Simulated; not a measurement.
Timings for C3H6O4Si: r²SCAN, CCSD(T) and more

C3H6O4Si (SMILES C=CC(=O)[Si](O)(O)O) has 14 atoms, and is taken here as neutral and with spin multiplicity 1. A run at the CCSD(T)/def2-SVP level (146 basis functions) took 30 s, on 4 threads of an Arm Neoverse V2.

Neighbour distances include: Si–O 1.66 to 1.68 Å, Si–C 1.94 Å, C–O 1.24 Å, C–C 1.35 to 1.48 Å. Single points, run with an electronic-structure code. Each run used 4 threads of an Arm Neoverse V2.

Method   Basis                       Energy (hartree)  Correlation energy (hartree)  Wall time  Notes
MP2      def2-TZVPP (343 functions)  −707.34884        −1.53979                      8.1 s      12 frozen orbitals
CCSD(T)  def2-SVP (146 functions)    −706.48586        −1.30425                      30 s       12 frozen orbitals

No ratio is drawn from the two times, since the runs differ in settings.

Another geometry was used too. Neighbour distances include: Si–O 1.62 to 1.63 Å, Si–C 1.92 Å, C–O 1.22 Å, C–C 1.33 to 1.48 Å. Single point, run with an electronic-structure code. Settings: def2-SVP (146 functions); no search from other starts. r²SCAN-D4 took 1.4 s on 4 threads of an Arm Neoverse V2. Result: energy −707.77624 hartree.

The CCSD(T)/def2-SVP run was launched with:
    dft run input.yaml --threads 4 --pin off --max-ram 7830MiB --events-out events.jsonl --progress --plain --runs-dir runs

Times are wall-clock times, each measured once on a shared host, where other jobs can slow it. The times of the program are those of a development build of December 2026. Unless noted, its times include a search for a lower state from other starts. The results hold for the settings shown, and need not be converged.
